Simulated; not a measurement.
# What PBE and PBE0 cost for AlBSiH4O

AlBSiH4O has 8 atoms, and is taken here as neutral and with spin multiplicity 1. A geometry optimisation at the PBE0-D4/def2-TZVP level (160 basis functions) finished in 2.0 min, on 2 threads of an Arm Neoverse V1. Every run below took under five minutes.

Neighbour distances at the start include: Al–Si 2.57 Å, B–Si 1.95 Å, B–O 1.32 Å, Si–H 1.51 Å. Geometry optimisation, run with an electronic-structure code. Settings: def2-TZVP (160 functions). PBE0-D4 took 2.0 min on 2 threads of an Arm Neoverse V1. Result: energy −634.09825 hartree, dipole 1.76 D.

Neighbour distances at the start include: Al–Si 2.46 Å, B–Si 1.99 Å, B–O 1.20 Å, Si–H 1.49 Å. Geometry optimisation, computed with an electronic-structure code. Settings: def2-SVP (84 functions). PBE-D4 took 37 s on 2 threads of an Arm Neoverse V1. Result: energy −633.68170 hartree, dipole 4.53 D.

The PBE0-D4/def2-TZVP run was launched with `dft run in.yaml --threads 2 --pin off --events-out ev --progress --plain --max-ram 4352MiB`.

Each time is the wall time of a single run on a shared host, where other jobs can slow it. The times of the program are those of a development build of December 2026. Unless noted, its times include a search for a lower state from other starts. Results belong to these settings; their convergence is not shown here.
